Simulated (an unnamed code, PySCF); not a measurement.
# C3H7FO3S at 5 levels of theory: results, times and hardware

C3H7FO3S (SMILES CC(C)(F)S(=O)(=O)O) has 15 atoms, and is taken here as neutral and with spin multiplicity 1. A run at the CCSD(T)/def2-SVP level (151 basis functions) took 59 s in the unnamed code, on 4 threads of an Arm Neoverse V1.

Neighbour distances include: S–O 1.42 to 1.61 Å, C–S 1.84 Å, C–F 1.38 Å, C–C 1.50 to 1.51 Å. NMR calculations with field gradients, run with PySCF 2.14.0 (with in-house routines). Settings: 6-311G** (194 functions); density fitting. Each one ran with 1 thread of an Arm Neoverse V2.

| Method | Mean C shielding (ppm) | Mean H shielding (ppm) | HOMO–LUMO gap (eV) | Notes |
| --- | --- | --- | --- | --- |
| OLYP | 135.6 | 30.04 | 6.82 |  |
| PBE0 | 138.6 | 29.96 | 9.51 | also fields on a grid |

Another geometry was used too. Neighbour distances include: S–O 1.45 to 1.64 Å, C–S 1.87 Å, C–F 1.38 Å, C–C 1.52 Å. Single points, run with the unnamed code. Each run used 4 threads of an Arm Neoverse V1.

| Method | Basis | Energy (hartree) | Correlation energy (hartree) | Wall time | Notes |
| --- | --- | --- | --- | --- | --- |
| MP2 | def2-TZVPP (357 functions) | −841.08077 | −1.67799 | 13 s | 12 frozen orbitals |
| CCSD(T) | def2-SVP (151 functions) | −840.06636 | −1.40244 | 59 s | 12 frozen orbitals |

No cost ratio is given, since the runs differ in settings.

Another geometry was used too. Neighbour distances include: S–O 1.42 to 1.61 Å, C–S 1.84 Å, C–F 1.37 Å, C–C 1.51 Å. Single point, computed with the unnamed code. Settings: def2-SVP (151 functions); no search from other starts. r²SCAN-D4 took 2.5 s on 4 threads of an Arm Neoverse V1. Result: energy −841.47020 hartree.

The CCSD(T)/def2-SVP run was launched with `dft run input.yaml --threads 4 --pin off --max-ram 7830MiB --events-out events.jsonl --progress --plain --runs-dir runs`.

Times are wall-clock times, each measured once on a shared host, where other jobs can slow it. The unnamed code was a development build of December 2026, and later builds may differ in speed. Unless noted, its times include a search for a lower state from other starts. The results hold for the settings shown, and need not be converged.
